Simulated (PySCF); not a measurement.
# How long does PBE0 take for C5H4F2O2?

C5H4F2O2 (SMILES FC(F)Oc1ccco1) has 13 atoms, and is taken here as neutral and with spin multiplicity 1. An NMR calculation at the PBE0/pcSseg-1 level (173 basis functions) finished in 72 s in PySCF, on 1 thread of an AMD EPYC.

Neighbour distances: C–F 1.34 to 1.35 Å, C–O 1.34 to 1.36 Å, C–C 1.36 to 1.42 Å, C–H 1.07 to 1.10 Å. NMR calculation with fields on a grid, computed with PySCF 2.14.0 (with in-house routines). Settings: pcSseg-1 (173 functions); density fitting. PBE0 took 72 s on 1 thread of an AMD EPYC. Result: mean C shielding 60.2 ppm, mean H shielding 24.97 ppm, HOMO–LUMO gap 6.76 eV.

Another geometry was used too. Neighbour distances: C–F 1.33 to 1.34 Å, C–O 1.34 to 1.37 Å, C–C 1.36 to 1.43 Å, C–H 1.09 to 1.10 Å. TDDFT calculation with polarisability, computed with PySCF 2.14.0 (with in-house routines). Settings: def2-SVPD (224 functions); density fitting; continuum solvent, dichloromethane. CAM-B3LYP (6 singlets) took 22 s on 1 thread of an AMD EPYC 9R45 (Zen 5). Result: lowest singlet excitation 5.97 eV, HOMO–LUMO gap 9.03 eV.

Times are wall-clock times, each measured once on a host shared with other jobs, which makes it rough. The results hold for the settings shown, and need not be converged.
